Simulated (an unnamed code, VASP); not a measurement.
# GaP: results and run times by method

The system is a crystal of composition GaP. A run at the G₀W₀@PBE level (4 atoms, 6×6×2 k mesh) finished in 9.5 min in the unnamed code, on 2 threads of an Intel Xeon 6975P-C (Granite Rapids).

Cell: 4 atoms, space group P6_3mc, edges of 3.842, 3.842 and 6.337 Å, angles of 90°, 90° and 120°, 20.25 Å³ per atom. Single points, run with the unnamed code. Settings: no spin polarisation.

| Method | Basis | k mesh | Gap (eV) | Pressure (GPa) | Largest force (eV/Å) | Wall time | Hardware | Notes |
| --- | --- | --- | --- | --- | --- | --- | --- | --- |
| PBE | PAW, 420 eV | 12×12×4 | 1.37 | 2.4 | 0.003 | 2.8 s | 2 threads, Intel Xeon 6975P-C (Granite Rapids) | also forces, stress and bands on a path |
| r²SCAN | PAW, 500 eV | 6×6×4 | 1.74 | 0.0 | 0.003 | 2.1 s | 2 threads, Intel Xeon 6975P-C (Granite Rapids) | also forces and stress |
| HSE06 | PAW, 420 eV | 6×6×2 | 2.18 | 0.6 | 0.009 | 39 s | 4 threads, Arm Neoverse V1 | also forces, stress and bands on a path |
| HSE06 | PAW, 420 eV | 6×6×4 | 2.18 | 0.7 | 0.004 | 2.7 min | 2 threads, Intel Xeon Platinum 8375C (Ice Lake) | also forces, stress and bands on a path |
| HSE06 | PAW, 420 eV | 6×6×4 | 2.18 | 0.7 | 0.004 | 76 s | 1 × NVIDIA H100 + 2 threads, AMD EPYC 7R13 (Zen 3) | also forces, stress and bands on a path |
| G₀W₀@HSE06 | PAW, 420 eV | 6×6×2 | 2.43 | – | – | 3.3 min | 2 threads, Intel Xeon 6975P-C (Granite Rapids) | 304 empty bands; screening to 140 eV; contour deformation |
| G₀W₀@LDA | PAW, 420 eV | 6×6×2 | 2.03 | – | – | 2.6 min | 2 threads, Intel Xeon 6975P-C (Granite Rapids) | 304 empty bands; screening to 140 eV; contour deformation |
| G₀W₀@PBE | PAW, 420 eV | 6×6×2 | 2.05 | – | – | 9.5 min | 2 threads, Intel Xeon 6975P-C (Granite Rapids) | 559 empty bands; screening to 210 eV; contour deformation |

No ratio to PBE is drawn for the higher levels, since the runs differ in hardware or settings. The 2.43 eV of G₀W₀@HSE06 is a quasiparticle gap; its starting point has 2.18 eV.

Starting cell: 4 atoms, space group P6_3mc, edges of 3.842, 3.842 and 6.333 Å, angles of 90°, 90° and 120°, 20.24 Å³ per atom. Relaxations of cell and atoms, run with VASP 6.6.1. Settings: no spin polarisation.

| Method | Basis | k mesh | Relaxed volume (Å³/atom) | Gap (eV) |
| --- | --- | --- | --- | --- |
| PBE | PAW (Ga_d, P), 600 eV | 8×8×4 | 20.86 | 1.29 |
| r²SCAN+rVV10 | PAW (Ga_d, P), 600 eV | 9×9×4 | 20.07 | 1.74 |
| PBE0 | PAW (Ga_d, P), 500 eV | 4×4×2 | 20.33 | 2.85 |

The G₀W₀@PBE run was launched with `dft run input.yaml --threads 2 --pin off --max-ram 3686MiB --backend cpu --events-out ev --progress --plain --runs-dir out`.

Each time is the wall time of a single run on a shared host, where other jobs can slow it. Other jobs may have used the GPU too. The times of the unnamed code are those of a development build of December 2026. Gaps are read on the k mesh, which can miss the band edges. Results belong to these settings; their convergence is not shown here.
